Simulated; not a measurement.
How long does CCSDT(Q) take for GaAsH2?

GaAsH2 has 4 atoms, and is taken here with a charge of +1 and with spin multiplicity 2. A run at the CCSDT(Q)/cc-pVDZ level (64 basis functions) finished in 16 s, on 1 thread of an Arm Neoverse V2.

Neighbour distances: Ga–As 2.56 Å, As–H 1.53 Å. Single points, computed with an electronic-structure code. Settings: cc-pVDZ (64 functions); unrestricted. Each run used 1 thread of an Arm Neoverse V2.

Method    Energy (hartree)  Correlation energy (hartree)  Wall time  Notes
PBE       −4160.95800       –                             2.3 s
r²SCAN    −4161.55673       –                             5.5 s
HF        −4158.30481       –                             1.5 s
B3LYP     −4161.68451       –                             3.2 s
PBE0      −4161.06121       –                             3.1 s
ωB97M-V   −4161.35319       –                             15 s
PBE-QIDH  −4160.27621       –                             3.5 s      28 frozen orbitals
MP2       −4158.47152       −0.16671                      1.6 s      18 frozen orbitals
RPA@PBE   −4158.54946       −0.27939                      3.3 s      28 frozen orbitals
CCSD(T)   −4158.47609       −0.17128                      4.8 s      28 frozen orbitals
CCSDT(Q)  −4158.47728       −0.17247                      16 s       28 frozen orbitals

No ratio to PBE is drawn for the higher levels, because of searches for a lower state. CCSDT(Q) lies 1.19 millihartree below CCSD(T).

The CCSDT(Q) run was launched with:
    dft run in.yaml --threads 1 --pin off --events-out ev --progress --plain --max-ram 2393MiB

Each time is the wall time of a single run on a shared host, where other jobs can slow it. The times of the program are those of a development build of December 2026. Unless noted, its times include a search for a lower state from other starts. Results belong to these settings; their convergence is not shown here.
